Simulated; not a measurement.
# C7H10O: results and run times by method

C7H10O (SMILES C=C(O)C1=C(CC)C1) has 18 atoms, and is taken here as neutral and with spin multiplicity 1. A run at the r²SCAN-D4/def2-SVP level (162 basis functions) needed 2.1 s, on 2 threads of an Intel Xeon 6975P-C (Granite Rapids). Every run below took under ten seconds.

Neighbour distances: C–O 1.37 Å, C–C 1.31 to 1.53 Å, O–H 0.96 Å, C–H 1.07 to 1.10 Å. Single points, run with an electronic-structure code. Hardware for each run: 2 threads of an Intel Xeon 6975P-C (Granite Rapids).
- r²SCAN-D4 (def2-SVP, 162 functions; no search from other starts): 2.1 s; energy −347.42720 hartree, HOMO–LUMO gap 3.89 eV
- HF (STO-3G, 50 functions): 0.26 s; energy −341.35736 hartree

No ratio is drawn from the two times, since the runs differ in settings.

The r²SCAN-D4/def2-SVP run was launched with `dft run input.yaml --threads 2 --pin off --max-ram 5220MiB --events-out events.jsonl --progress --plain --runs-dir runs`.

Times are wall-clock times, each measured once on a shared host, where other jobs can slow it. The times of the program are those of a development build of December 2026. Unless noted, its times include a search for a lower state from other starts. Results belong to these settings; their convergence is not shown here.
